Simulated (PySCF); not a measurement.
# C6H4ClF3: results and run times by method

C6H4ClF3 (SMILES FC(F)(F)C1=CCC(Cl)=C1) has 14 atoms, and is taken here as neutral and with spin multiplicity 1. An NMR calculation at the PBE0/pcSseg-1 level (197 basis functions) needed 43 s in PySCF, on 1 thread of an Intel Xeon Platinum 8259CL (Cascade Lake). Every run below took under a minute.

Neighbour distances: C–Cl 1.70 Å, C–F 1.34 to 1.35 Å, C–C 1.34 to 1.50 Å, C–H 1.07 to 1.09 Å. NMR calculations, run with PySCF 2.14.0 (with in-house routines). Settings: density fitting.

| Method | Basis | Mean C shielding (ppm) | Mean H shielding (ppm) | HOMO–LUMO gap (eV) | Wall time | Hardware | Notes |
| --- | --- | --- | --- | --- | --- | --- | --- |
| B97-D | 6-31G* (152 functions) | 79.9 | 27.68 | 3.63 | 15 s | 1 thread, Arm Neoverse V1 | continuum solvent, water; also field gradients and a triplet excitation |
| PBE0 | pcSseg-1 (197 functions) | 61.3 | 26.69 | 5.47 | 43 s | 1 thread, Intel Xeon Platinum 8259CL (Cascade Lake) |  |

No cost ratio is given, since the runs differ in hardware and settings.

Times are wall-clock times, each measured once on a shared host, where other jobs can slow it. The results hold for the settings shown, and need not be converged.
